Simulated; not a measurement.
# Cs8Ca7SbF23: results and run times by method

The system is a supercell of composition Cs8Ca7SbF23. A run at the HSE06 level (39 atoms, 1×1×1 shifted k mesh) finished in 54 s, on 8 threads of an Intel Xeon 6975P-C (Granite Rapids). Every run below took under a minute.

Cell: 39 atoms, edges of 8.989 Å, angles of 90°, 18.62 Å³ per atom. Single point with forces, populations, fields on a grid and analysis of states, computed with an electronic-structure code. Settings: plane waves to 420 eV with PAW; a 1×1×1 shifted k mesh; no spin polarisation; symmetry off. HSE06 took 54 s on 8 threads of an Intel Xeon 6975P-C (Granite Rapids). Result: gap 3.32 eV, largest force 0.051 eV/Å.

Starting cell: 39 atoms, edges of 8.989 Å, angles of 90°, 18.62 Å³ per atom. Its atoms' positions may differ from those above. Relaxation of the atoms, computed with an electronic-structure code. Further output: populations. Settings: plane waves to 420 eV with PAW; a 1×1×1 shifted k mesh; no spin polarisation; symmetry off. PBEsol took 15 s on 8 threads of an Intel Xeon 6975P-C (Granite Rapids). Result: gap 2.17 eV.

The HSE06 run was launched with `dft run in.yaml --threads 8 --pin off --max-ram 13300MiB --runs-dir r --events-out ev --progress --plain`.

Times are wall-clock times, each measured once on a shared host, where other jobs can slow it. The times of the program are those of a development build of December 2026. Gaps lie between the cell's highest filled and lowest empty level on the k mesh. The 1×1×1 mesh is coarse, and a denser one would cost more. Results belong to these settings; their convergence is not shown here.
